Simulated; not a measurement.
Timings for CuAs2: PBE and r²SCAN

The system is a crystal of composition CuAs2. A relaxation of cell and atoms at the r²SCAN level (6 atoms, 4×4×4 k mesh) needed 41 s, on 1 thread of a virtual AMD Turin (Zen 5). Every run below took under five minutes.

Starting cell: 6 atoms, space group I4/mcm, edges of 5.106 Å, angles of 105.6°, 105.6° and 117.5°, 16.82 Å³ per atom. Relaxations of cell and atoms, run with an electronic-structure code. Settings: no spin polarisation.

Method  Basis        k mesh    Relaxed volume (Å³/atom)  Gap (eV)  Wall time  Hardware
PBE     PAW, 420 eV  10×10×10  16.96                     none      3.6 min    1 thread, Arm Neoverse V2
r²SCAN  PAW, 500 eV  4×4×4     16.75                     none      41 s       1 thread, virtual AMD Turin (Zen 5)

No cost ratio is given, since the runs differ in hardware and settings.

The r²SCAN run was launched with:
    dft run input.yaml --threads 1 --pin off --max-ram 3072MiB --backend cpu --events-out ev --progress --plain --runs-dir out

Each time is the wall time of a single run on a shared host, where other jobs can slow it. The program was a development build of December 2026, and later builds may differ in speed. Results belong to these settings; their convergence is not shown here.
